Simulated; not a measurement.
# The cost of calculations on C5H7N3S

C5H7N3S (SMILES N=CCc1n[nH]cc1S) has 16 atoms, and is taken here as neutral and with spin multiplicity 1. A run at the CCSD(T)/def2-SVP level (165 basis functions) took 85 s, on 4 threads of an Arm Neoverse V1. Every run below took under five minutes.

Neighbour distances include: C–S 1.77 Å, N–N 1.34 Å, C–N 1.28 to 1.37 Å, C–C 1.40 to 1.51 Å. Single points, computed with an electronic-structure code. Each one ran with 4 threads of an Arm Neoverse V1.

| Method | Basis | Energy (hartree) | Correlation energy (hartree) | Wall time | Notes |
| --- | --- | --- | --- | --- | --- |
| MP2 | def2-TZVPP (388 functions) | −755.97259 | −1.59513 | 20 s | 13 frozen orbitals |
| CCSD(T) | def2-SVP (165 functions) | −755.24299 | −1.40418 | 85 s | 13 frozen orbitals |

No cost ratio is given, since the runs differ in settings.

Another geometry was used too. Neighbour distances include: C–S 1.76 Å, N–N 1.33 Å, C–N 1.26 to 1.35 Å, C–C 1.38 to 1.50 Å. Single point, computed with an electronic-structure code. Settings: def2-SVP (165 functions); no search from other starts. r²SCAN-D4 took 3.0 s on 4 threads of an Arm Neoverse V1. Result: energy −756.54003 hartree.

The CCSD(T)/def2-SVP run was launched with `dft run input.yaml --threads 4 --pin off --max-ram 7830MiB --events-out events.jsonl --progress --plain --runs-dir runs`.

Each time is the wall time of a single run on a shared host, where other jobs can slow it. The program was a development build of December 2026, and later builds may differ in speed. Unless noted, its times include a search for a lower state from other starts. Results belong to these settings; their convergence is not shown here.
